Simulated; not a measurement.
# How long does CCSD(T) take for C5H4F3O?

C5H4F3O (SMILES Cc1[cH+]c1OC(F)(F)F) has 13 atoms, and is taken here with a charge of +1 and with spin multiplicity 1. A run at the CCSD(T)/def2-SVP level (146 basis functions) took 55 s, on 4 threads of an Arm Neoverse V1.

Neighbour distances: C–F 1.30 to 1.32 Å, C–O 1.29 to 1.48 Å, C–C 1.38 to 1.46 Å, C–H 1.10 to 1.11 Å. Single points, run with an electronic-structure code. Each run used 4 threads of an Arm Neoverse V1.
- MP2 (def2-TZVPP, 335 functions; 9 frozen orbitals): 9.6 s; energy −566.48841 hartree, correlation energy −1.71902 hartree
- CCSD(T) (def2-SVP, 146 functions; 9 frozen orbitals): 55 s; energy −565.52076 hartree, correlation energy −1.43502 hartree

No ratio is drawn from the two times, since the runs differ in settings.

Another geometry was used too. Neighbour distances: C–F 1.30 to 1.33 Å, C–O 1.28 to 1.41 Å, C–C 1.38 to 1.43 Å, C–H 1.07 to 1.10 Å. Single point, computed with an electronic-structure code. Settings: def2-SVP (146 functions); no search from other starts. r²SCAN-D4 took 1.8 s on 4 threads of an Arm Neoverse V1. Result: energy −566.64294 hartree.

The CCSD(T)/def2-SVP run was launched with `dft run input.yaml --threads 4 --pin off --max-ram 7830MiB --events-out events.jsonl --progress --plain --runs-dir runs`.

Each time is the wall time of a single run on a host shared with other jobs, which makes it rough. The times of the program are those of a development build of December 2026. Unless noted, its times include a search for a lower state from other starts. The results hold for the settings shown, and need not be converged.
